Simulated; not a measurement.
# CH8B2S at 3 levels of theory: results, times and hardware

CH8B2S has 12 atoms, and is taken here with a charge of −1 and with spin multiplicity 2. A run at the PBE0-D4/def2-TZVPD level (229 basis functions) finished in 17 s, on 4 threads of an Intel Xeon at 2.7 GHz, building on an earlier run. Every run below took under a minute.

Neighbour distances include: C–S 1.83 Å, B–S 1.92 Å, B–B 1.98 Å, C–H 1.10 Å. Single points, run with an electronic-structure code. Settings: def2-TZVPD (229 functions); unrestricted; no search from other starts; started from an earlier run. Each one ran with 4 threads of an Intel Xeon at 2.7 GHz.
- PBE-D4: 11 s; energy −490.52685 hartree
- r²SCAN-D4: 15 s; energy −490.74899 hartree
- PBE0-D4: 17 s; energy −490.58183 hartree

No ratio to PBE-D4 is drawn for r²SCAN-D4 or PBE0-D4, because of a start from an earlier run. The highest filled level lies above zero in at least one run, where the extra charge is then held only by the finite basis.

The PBE0-D4 run was launched with `dft run in.yaml --threads 4 --pin off --events-out ev --progress --plain --max-ram 3916MiB`.

Each time is the wall time of a single run on a host shared with other jobs, which makes it rough. The times of the program are those of a development build of December 2026. The results hold for the settings shown, and need not be converged.
